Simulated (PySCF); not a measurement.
# How long does B3LYP take for C2H6OSSi?

C2H6OSSi (SMILES [SiH3]OC1CS1) has 11 atoms, and is taken here as neutral and with spin multiplicity 1. An NMR calculation at the B3LYP/pcSseg-2 level (278 basis functions) finished in 30 s in PySCF, on 1 thread of an Arm Neoverse V2. Every run below took under a minute.

Neighbour distances include: Si–O 1.68 Å, C–S 1.82 to 1.83 Å, C–O 1.37 Å, C–C 1.47 Å. NMR calculations, run with PySCF 2.14.0 (with in-house routines). Settings: pcSseg-2 (278 functions); density fitting. Each one ran with 1 thread of an Arm Neoverse V2.
- OPBE: 37 s; mean C shielding 131.6 ppm, mean H shielding 27.02 ppm, HOMO–LUMO gap 4.64 eV
- PBE: 38 s; mean C shielding 125.3 ppm, mean H shielding 26.94 ppm, HOMO–LUMO gap 4.51 eV
- B3LYP: 30 s; mean C shielding 127.0 ppm, mean H shielding 27.32 ppm, HOMO–LUMO gap 6.19 eV
- B97-2: 27 s; mean C shielding 132.2 ppm, mean H shielding 27.32 ppm, HOMO–LUMO gap 6.41 eV
- PBE0: 27 s; mean C shielding 132.6 ppm, mean H shielding 27.15 ppm, HOMO–LUMO gap 6.67 eV

With matching settings and hardware, PBE0 took about 0.72 times as long as PBE. A ratio under one can come from fewer iterations or a quieter host.

Times are wall-clock times, each measured once on a host shared with other jobs, which makes it rough. The results hold for the settings shown, and need not be converged.
